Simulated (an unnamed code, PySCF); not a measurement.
Timings for C6H7FSi: r²SCAN and more

C6H7FSi (SMILES FC=C1C=C[SiH2]C=C1) has 15 atoms, and is taken here as neutral and with spin multiplicity 1. An NMR calculation at the PBE0/pcSseg-1 level (178 basis functions) finished in PySCF.

Neighbour distances include: Si–C 1.87 Å, C–F 1.34 Å, C–C 1.33 to 1.46 Å, Si–H 1.47 Å. Single points, run with the unnamed code. Each one ran with 4 threads of an Arm Neoverse V1.

Method     Basis                     Energy (hartree)  Wall time  Notes
r²SCAN-D4  def2-SVP (151 functions)  −621.59170        2.5 s      no search from other starts
HF         STO-3G (51 functions)     −612.07931        0.22 s

No ratio is drawn from the two times, since the runs differ in settings.

Neighbour distances include: Si–C 1.87 Å, C–F 1.34 Å, C–C 1.33 to 1.46 Å, Si–H 1.47 Å. NMR calculation with field gradients and fields on a grid, computed with PySCF 2.14.0 (with in-house routines). Settings: pcSseg-1 (178 functions); density fitting; PBE0. Result: mean C shielding 46.4 ppm, mean H shielding 25.38 ppm, HOMO–LUMO gap 5.16 eV.

The r²SCAN-D4/def2-SVP run was launched with:
    dft run input.yaml --threads 4 --pin off --max-ram 7830MiB --events-out events.jsonl --progress --plain --runs-dir runs

Each time is the wall time of a single run on a host shared with other jobs, which makes it rough. The times of the unnamed code are those of a development build of December 2026. Unless noted, its times include a search for a lower state from other starts. Results belong to these settings; their convergence is not shown here.
